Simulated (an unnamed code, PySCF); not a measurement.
# What PBE and PBE0 cost for C5H8F

C5H8F (SMILES C=C[CH+]CCF) has 14 atoms, and is taken here with a charge of +1 and with spin multiplicity 1. An NMR calculation at the PBE0/pcSseg-1 level (142 basis functions) finished in 21 s in PySCF, on 1 thread of an Arm Neoverse N1.

Neighbour distances: C–F 1.36 Å, C–C 1.36 to 1.55 Å, C–H 1.08 to 1.11 Å. NMR calculations, run with PySCF 2.14.0 (with in-house routines). Settings: pcSseg-1 (142 functions); density fitting; continuum solvent, methanol. Each run used 1 thread of an Arm Neoverse N1.
- PBE: 19 s; mean C shielding 31.4 ppm, mean H shielding 24.26 ppm, HOMO–LUMO gap 2.61 eV
- PBE0: 21 s; mean C shielding 36.2 ppm, mean H shielding 24.35 ppm, HOMO–LUMO gap 5.06 eV

On like hardware and at like settings, PBE0 took about 1.1 times as long as PBE.

Another geometry was used too. Neighbour distances: C–F 1.36 Å, C–C 1.36 to 1.54 Å, C–H 1.08 to 1.11 Å. Single point, run with the unnamed code. Settings: def2-SVP (124 functions); no search from other starts; r²SCAN-D4 on 2 threads of an Intel Xeon 6975P-C (Granite Rapids). Result: energy −294.46066 hartree.

The r²SCAN-D4/def2-SVP run was launched with `dft run input.yaml --threads 2 --pin off --max-ram 4350MiB --events-out events.jsonl --progress --plain --runs-dir runs`.

Times are wall-clock times, each measured once on a shared host, where other jobs can slow it. The unnamed code was a development build of December 2026. Results belong to these settings; their convergence is not shown here.
